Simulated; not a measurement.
What PBE and r²SCAN cost for MgSnP2O7

The system is a periodic cell of composition MgSnP2O7. A run at the r²SCAN level (22 atoms, 4×4×3 k mesh) finished in 3.3 min, on 1 thread of an Arm Neoverse V1.

Cell: 22 atoms, space group P-1, edges of 6.333, 6.757 and 6.989 Å, angles of 86.9°, 85.4° and 68.2°, 12.58 Å³ per atom. Single points with forces, stress, populations and field gradients, run with an electronic-structure code. Settings: a 4×4×3 k mesh; no spin polarisation. Each one ran with 1 thread of an Arm Neoverse V1.

Method  Basis        Gap (eV)  Pressure (GPa)  Largest force (eV/Å)  Wall time  Notes
PBE     PAW, 420 eV  3.44      0.4             0.161                 87 s
r²SCAN  PAW, 500 eV  3.75      −5.2            0.617                 3.3 min    also fields on a grid

No cost ratio is given, since the runs differ in settings.

The r²SCAN run was launched with:
    dft run input.yaml --threads 1 --pin off --max-ram 2560MiB --backend cpu --events-out ev --progress --plain --runs-dir out

Times are wall-clock times, each measured once on a host shared with other jobs, which makes it rough. The times of the program are those of a development build of December 2026. Gaps are read on the k mesh, which can miss the band edges. The results hold for the settings shown, and need not be converged.
